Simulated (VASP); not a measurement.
# How long does r²SCAN take for Ba2CaCu2HgO6?

The system is a crystal of composition Ba2CaCu2HgO6. A run at the r²SCAN level (12 atoms, 6×6×2 k mesh) needed 21 min in VASP, with 1 MPI rank on an Intel Xeon.

Starting cell: 12 atoms, space group P4/mmm, edges of 3.905, 3.905 and 13.059 Å, angles of 90°, 16.59 Å³ per atom. Relaxation of cell and atoms, computed with VASP 6.6.1. Settings: plane waves to 600 eV with PAW (Ba_sv, Ca_sv, Cu, Hg, O); a 6×6×2 k mesh; no spin polarisation. LDA took 29 min with 1 MPI rank on an Intel Xeon 6975P-C (Granite Rapids). Result: relaxed volume 15.11 Å³/atom, no gap.

The cell is the same as at the start above. Single point with forces and stress, computed with VASP 6.6.1. Settings: plane waves to 660 eV with PAW (Ba_sv, Ca_sv, Cu, Hg, O); a 6×6×2 k mesh; no spin polarisation. r²SCAN took 21 min with 1 MPI rank on an Intel Xeon. Result: no gap, pressure −2.7 GPa, largest force 0.239 eV/Å.

The time of r²SCAN includes a first step with PBE, which took 7.6 min.

Each step of the r²SCAN run was launched with `mpirun -np 1 vasp_std > vasp.out`.

Each time is the wall time of a single run on a host shared with other jobs, which makes it rough. Results belong to these settings; their convergence is not shown here.
